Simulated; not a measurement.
# How long does CCSD(T) take for Pt2H4?

Pt2H4 has 6 atoms, and is taken here with a charge of −1 and with spin multiplicity 2. A run at the CCSD(T)/def2-TZVPD level (122 basis functions) needed 1.7 min, on 4 threads of an Arm Neoverse V2, building on an earlier run.

Neighbour distances: Pt–Pt 2.59 Å, Pt–H 1.52 to 1.54 Å. Single points, computed with an electronic-structure code. Settings: def2-TZVPD (122 functions); unrestricted; core potential. Hardware for each run: 4 threads of an Arm Neoverse V2.

| Method | Energy (hartree) | Correlation energy (hartree) | Wall time | Notes |
| --- | --- | --- | --- | --- |
| PBE-D4 | −241.23979 | – | 1.6 s | no search from other starts; started from an earlier run |
| r²SCAN-D4 | −241.25013 | – | 3.5 s | no search from other starts; started from an earlier run |
| PBE0-D4 | −241.11106 | – | 3.2 s |  |
| CCSD(T) | −240.09931 | −0.98707 | 1.7 min | no frozen orbitals; no search from other starts; started from an earlier run |

No ratio to PBE-D4 is drawn for r²SCAN-D4, PBE0-D4 or CCSD(T), because of different settings or a start from an earlier run. The highest filled level lies above zero in at least one run, where the extra charge is then held only by the finite basis.

The CCSD(T) run was launched with `dft run in.yaml --threads 4 --pin off --events-out ev --progress --plain --max-ram 3916MiB`.

Times are wall-clock times, each measured once on a shared host, where other jobs can slow it. The times of the program are those of a development build of December 2026. Unless noted, its times include a search for a lower state from other starts. The results hold for the settings shown, and need not be converged.
